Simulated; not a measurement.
# How long does r²SCAN take for C4H6F3NO?

C4H6F3NO (SMILES CN=CCOC(F)(F)F) has 15 atoms, and is taken here as neutral and with spin multiplicity 1. A run at the r²SCAN-D4/def2-SVP level (156 basis functions) needed 2.5 s, on 4 threads of an Arm Neoverse V1. Every run below took under ten seconds.

Neighbour distances include: C–F 1.33 to 1.35 Å, C–O 1.32 to 1.44 Å, C–N 1.25 to 1.43 Å, C–C 1.50 Å. Single points, run with an electronic-structure code. Hardware for each run: 4 threads of an Arm Neoverse V1.
- r²SCAN-D4 (def2-SVP, 156 functions; no search from other starts): 2.5 s; energy −584.80064 hartree
- HF (STO-3G, 51 functions): 0.24 s; energy −574.78809 hartree

No cost ratio is given, since the runs differ in settings.

The r²SCAN-D4/def2-SVP run was launched with `dft run input.yaml --threads 4 --pin off --max-ram 7830MiB --events-out events.jsonl --progress --plain --runs-dir runs`.

Each time is the wall time of a single run on a shared host, where other jobs can slow it. The times of the program are those of a development build of December 2026. Unless noted, its times include a search for a lower state from other starts. The results hold for the settings shown, and need not be converged.
